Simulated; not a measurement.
# The cost of calculations on Ge9Si7

The system is a periodic cell of composition Ge9Si7. A run at the HSE06+SOC level (128 atoms, 1×1×1 k mesh) took 25 min, on one NVIDIA GB200 GPU and 8 threads of an Arm Neoverse V2.

Cell: 128 atoms, space group P1, edges of 15.721 Å, angles of 60°, 21.46 Å³ per atom. Single point with forces, populations and analysis of states, run with an electronic-structure code. Settings: plane waves to 420 eV with PAW; a 1×1×1 k mesh; noncollinear spin. HSE06+SOC took 25 min on one NVIDIA GB200 GPU and 8 threads of an Arm Neoverse V2. Result: gap 1.13 eV, largest force 0.115 eV/Å.

Starting cell: 128 atoms, space group P1, edges of 15.751 Å, angles of 60°, 21.59 Å³ per atom. Relaxation of the atoms and part of the cell, run with an electronic-structure code. Further output: populations. Settings: plane waves to 420 eV with PAW; a 1×1×1 shifted k mesh; no spin polarisation. PBEsol took 6.6 s on one NVIDIA GB200 GPU and 8 threads of an Arm Neoverse V2. Result: relaxed volume 21.46 Å³/atom, gap 0.97 eV.

The HSE06+SOC run was launched with `dft run in.yaml --threads 8 --pin off --max-ram 118750MiB --runs-dir r --events-out ev --progress --plain --backend cuda --devices 0, --max-vram 170GiB`.

Each time is the wall time of a single run on a host shared with other jobs, which makes it rough. Other jobs may have used the GPU too. The times of the program are those of a development build of December 2026. With spin, its times can include a search for a lower state. Gaps are read on the k mesh, which can miss the band edges. Results belong to these settings; their convergence is not shown here.
